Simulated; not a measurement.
# The cost of calculations on CH4SSeSi

CH4SSeSi has 8 atoms, and is taken here with a charge of +1 and with spin multiplicity 2. A run at the PBE-QIDH/x2c-TZVPPall level (219 basis functions) finished in 26 s, on 4 threads of an AMD EPYC 7B13 (Zen 3). Every run below took under a minute.

Neighbour distances include: C–Se 1.78 Å, C–S 1.71 Å, Si–C 1.88 Å, S–H 1.35 Å. Single points, computed with an electronic-structure code. Settings: unrestricted. Each one ran with 4 threads of an AMD EPYC 7B13 (Zen 3).

| Method | Basis | Energy (hartree) | Wall time | Notes |
| --- | --- | --- | --- | --- |
| r²SCAN50 | def2-SVPD (144 functions) | −3128.75592 | 11 s | also forces |
| PBE-QIDH | x2c-TZVPPall (219 functions) | −3158.35359 | 26 s | 20 frozen orbitals |

No ratio is drawn from the two times, since the runs differ in settings.

The PBE-QIDH/x2c-TZVPPall run was launched with `dft run in.yaml --threads 4 --pin off --events-out ev --progress --plain --max-ram 10444MiB`.

Each time is the wall time of a single run on a host shared with other jobs, which makes it rough. The program was a development build of December 2026, and later builds may differ in speed. Unless noted, its times include a search for a lower state from other starts. Results belong to these settings; their convergence is not shown here.
